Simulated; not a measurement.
# C2H6CdO2: results and run times by method

C2H6CdO2 has 11 atoms, and is taken here with a charge of +1 and with spin multiplicity 2. A run at the CCSD(T)/def2-SVP level (117 basis functions) took 98 s, on 4 threads of an Arm Neoverse V1, building on an earlier run.

Neighbour distances: Cd–O 1.98 Å, C–O 1.40 Å, C–H 1.11 Å. Single points, computed with an electronic-structure code. Settings: unrestricted; no search from other starts; core potential; started from an earlier run. Each run used 4 threads of an Arm Neoverse V1.
- PBE-D4 (def2-TZVP, 200 functions): 3.3 s; energy −397.53260 hartree
- r²SCAN-D4 (def2-TZVP, 200 functions): 8.0 s; energy −397.72048 hartree
- PBE0-D4 (def2-TZVP, 200 functions): 7.5 s; energy −397.50731 hartree
- CCSD(T) (def2-SVP, 117 functions; 4 frozen orbitals): 98 s; energy −396.31358 hartree, correlation energy −1.04390 hartree

No ratio to PBE-D4/def2-TZVP is drawn for r²SCAN-D4/def2-TZVP, PBE0-D4/def2-TZVP or CCSD(T)/def2-SVP, because of different settings or a start from an earlier run.

Another geometry was used too. Neighbour distances: Cd–O 1.95 to 2.13 Å, C–O 1.22 to 1.34 Å, C–H 0.93 to 1.26 Å. The geometry need not be a minimum. Single point, computed with an electronic-structure code. Settings: def2-SVPD (168 functions); unrestricted; density fitting; core potential. RPA@HF (8 frozen orbitals) took 26 s on 4 threads of an Arm Neoverse V1. Result: energy −396.21962 hartree, correlation energy −1.02511 hartree.

The CCSD(T)/def2-SVP run was launched with `dft run in.yaml --threads 4 --pin off --events-out ev --progress --plain --max-ram 3916MiB`.

Each time is the wall time of a single run on a shared host, where other jobs can slow it. The program was a development build of December 2026, and later builds may differ in speed. Unless noted, its times include a search for a lower state from other starts. Results belong to these settings; their convergence is not shown here.
